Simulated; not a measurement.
The cost of calculations on Hg2AsCl2

The system is a crystal of composition Hg2AsCl2. A run at the HSE06 level (20 atoms, 2×2×2 k mesh) finished in 7.2 min, on 6 threads of an Intel Xeon Platinum 8488C (Sapphire Rapids). Every run below took under ten minutes.

Cell: 20 atoms, space group C2/m, edges of 8.181, 8.181 and 8.993 Å, angles of 96.8°, 96.8° and 60.9°, 26.05 Å³ per atom. Single points with forces, stress, DOS, Bader charges, populations and fields on a grid, computed with an electronic-structure code. Settings: no spin polarisation. Hardware for each run: 6 threads of an Intel Xeon Platinum 8488C (Sapphire Rapids).

Method  Basis                         k mesh  Gap (eV)  Pressure (GPa)  Largest force (eV/Å)  Wall time  Notes
r²SCAN  PAW (an earlier set), 500 eV  4×4×4   1.79      0.0             0.006                 2.1 min    also bands on a path
HSE06   PAW (an earlier set), 420 eV  2×2×2   2.52      0.4             0.158                 7.2 min    also bands on a path
PBE0    PAW (an earlier set), 420 eV  2×2×2   3.18      0.3             0.158                 2.9 min

No ratio to r²SCAN is drawn for HSE06 or PBE0, since the runs differ in settings.

Starting cell: 20 atoms, space group C2/m, edges of 8.078, 8.078 and 8.896 Å, angles of 96.5°, 96.5° and 61.1°, 25.18 Å³ per atom. Relaxation of cell and atoms, computed with an electronic-structure code. Settings: plane waves to 500 eV with PAW (an earlier set); a 4×4×2 k mesh; no spin polarisation. r²SCAN took 2.4 min on 6 threads of an Intel Xeon Platinum 8488C (Sapphire Rapids). Result: relaxed volume 26.05 Å³/atom, gap 1.79 eV.

The HSE06 run was launched with:
    dft run input.yaml --threads 6 --pin off --max-ram 14336MiB --backend cpu --events-out ev --progress --plain --runs-dir out

Times are wall-clock times, each measured once on a host shared with other jobs, which makes it rough. The times of the program are those of a development build of December 2026. Gaps are read on the k mesh, which can miss the band edges. The results hold for the settings shown, and need not be converged.
